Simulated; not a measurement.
# How long does r²SCAN take for K2VCuSe4?

The system is a crystal of composition K2VCuSe4. A run at the r²SCAN level (16 atoms, 4×4×4 k mesh) finished in 16 s, on 6 threads of an AMD EPYC 9R45 (Zen 5). Every run below took under a minute.

Cell: 16 atoms, space group Fddd, edges of 13.479, 12.067 and 7.205 Å, angles of 84.8°, 63.1° and 32.2°, 27.39 Å³ per atom. Single points with forces and stress, computed with an electronic-structure code. Settings: a 4×4×4 k mesh; no spin polarisation.
- PBE (plane waves to 420 eV with PAW; also fields on a grid): 38 s on 6 threads of an Arm Neoverse N1; gap 0.97 eV, pressure 4.2 GPa, largest force 1.593 eV/Å
- r²SCAN (plane waves to 500 eV with PAW (an earlier set)): 16 s on 6 threads of an AMD EPYC 9R45 (Zen 5); gap 1.17 eV, pressure 3.0 GPa, largest force 1.360 eV/Å

No ratio is drawn from the two times, since the runs differ in hardware and settings. The forces show that the atoms are well away from equilibrium.

The r²SCAN run was launched with `dft run input.yaml --threads 6 --pin off --max-ram 14336MiB --backend cpu --events-out ev --progress --plain --runs-dir out`.

Each time is the wall time of a single run on a shared host, where other jobs can slow it. The program was a development build of December 2026, and later builds may differ in speed. Gaps are read on the k mesh, which can miss the band edges. The results hold for the settings shown, and need not be converged.
